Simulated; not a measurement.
# The cost of calculations on Ag3

Ag3 has 3 atoms, and is taken here with a charge of +1 and with spin multiplicity 3, which need not be its ground state. A run at the CCSD(T)/def2-TZVP level (120 basis functions) finished in 28 s, on 4 threads of an Intel Xeon 6975P-C (Granite Rapids), building on an earlier run. Every run below took under a minute.

Neighbour distances: Ag–Ag 2.82 to 2.83 Å. Single points, run with an electronic-structure code. Settings: def2-TZVP (120 functions); unrestricted; no search from other starts; core potential; started from an earlier run. Hardware for each run: 4 threads of an Intel Xeon 6975P-C (Granite Rapids).

| Method | Energy (hartree) | Correlation energy (hartree) | Wall time | Notes |
| --- | --- | --- | --- | --- |
| PBE-D4 | −440.76321 | – | 0.90 s |  |
| r²SCAN-D4 | −440.86849 | – | 1.8 s |  |
| BHLYP-D4 | −440.45453 | – | 1.6 s |  |
| ωB97M-V | −440.52356 | – | 3.5 s |  |
| ωB97X-V | −440.63384 | – | 3.5 s |  |
| PBE-QIDH | −440.33533 | – | 1.9 s | no frozen orbitals |
| RPA@PBE | −439.90190 | −1.78324 | 1.9 s | no frozen orbitals |
| CCSD(T) | −439.49848 | −1.31725 | 28 s | no frozen orbitals |

No ratio to PBE-D4 is drawn for the higher levels, because of different settings or a start from an earlier run.

The CCSD(T) run was launched with `dft run in.yaml --threads 4 --pin off --events-out ev --progress --plain --max-ram 3916MiB`.

Times are wall-clock times, each measured once on a shared host, where other jobs can slow it. The times of the program are those of a development build of December 2026. The results hold for the settings shown, and need not be converged.
